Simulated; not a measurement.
# How long does CCSDT(Q) take for AlBHO?

AlBHO has 4 atoms, and is taken here as neutral and with spin multiplicity 4, which need not be its ground state. A run at the CCSDT(Q)/cc-pVDZ level (51 basis functions) needed 38 s, on 1 thread of an AMD EPYC 9R45 (Zen 5). Every run below took under a minute.

Neighbour distances: Al–O 1.60 Å, Al–B 2.03 Å, B–H 1.18 Å. Single points, run with an electronic-structure code. Settings: cc-pVDZ (51 functions); unrestricted. Each run used 1 thread of an AMD EPYC 9R45 (Zen 5).

| Method | Energy (hartree) | Correlation energy (hartree) | Wall time | Notes |
| --- | --- | --- | --- | --- |
| PBE | −342.64211 | – | 5.5 s |  |
| B97M-V | −342.83372 | – | 16 s |  |
| r²SCAN | −342.82524 | – | 10 s |  |
| HF | −341.90259 | – | 0.81 s |  |
| B3LYP | −342.92288 | – | 2.0 s |  |
| PBE0 | −342.67280 | – | 2.1 s |  |
| ωB97M-V | −342.84892 | – | 8.5 s |  |
| B2PLYP | −342.68588 | – | 3.3 s | 7 frozen orbitals |
| MP2 | −342.15781 | −0.25522 | 3.2 s | no frozen orbitals; also forces |
| RPA@PBE | −342.33665 | −0.49814 | 6.5 s | 7 frozen orbitals |
| CCSD(T) | −342.18955 | −0.28696 | 6.0 s | 7 frozen orbitals |
| CCSDT(Q) | −342.19189 | −0.28929 | 38 s | 7 frozen orbitals |

No ratio to PBE is drawn for the higher levels, because of different settings or searches for a lower state. CCSDT(Q) lies 2.34 millihartree below CCSD(T).

The CCSDT(Q) run was launched with `dft run in.yaml --threads 1 --pin off --events-out ev --progress --plain --max-ram 2393MiB`.

Each time is the wall time of a single run on a host shared with other jobs, which makes it rough. The program was a development build of December 2026, and later builds may differ in speed. Unless noted, its times include a search for a lower state from other starts. The results hold for the settings shown, and need not be converged.
